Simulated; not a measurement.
The cost of calculations on Li3Al5

Li3Al5 has 8 atoms, and is taken here with a charge of +1 and with spin multiplicity 2. A run at the RPA@PBE/def2-TZVP level (227 basis functions) needed 17 s, on 4 threads of an Intel Xeon at 2.5 GHz, building on an earlier run. Every run below took under five minutes.

Neighbour distances: Al–Al 2.55 to 2.88 Å, Li–Al 2.74 to 3.02 Å. Single points, computed with an electronic-structure code. Settings: def2-TZVP (227 functions); unrestricted; no search from other starts; started from an earlier run. Each run used 4 threads of an Intel Xeon at 2.5 GHz.

Method     Energy (hartree)  Correlation energy (hartree)  Wall time  Notes
PBE-D4     −1233.88430       –                             19 s       also forces
r²SCAN-D4  −1234.45344       –                             79 s
B3LYP-D4   −1234.69992       –                             30 s
PBE0-D4    −1233.98660       –                             58 s
ωB97X-V    −1234.31812       –                             3.5 min
B2PLYP     −1233.97185       –                             55 s       25 frozen orbitals
RPA@PBE    −1232.62259       −0.93417                      17 s       25 frozen orbitals

No ratio to PBE-D4 is drawn for the higher levels, since the runs differ in settings.

The RPA@PBE run was launched with:
    dft run in.yaml --threads 4 --pin off --events-out ev --progress --plain --max-ram 4787MiB

Times are wall-clock times, each measured once on a shared host, where other jobs can slow it. The program was a development build of December 2026, and later builds may differ in speed. Results belong to these settings; their convergence is not shown here.
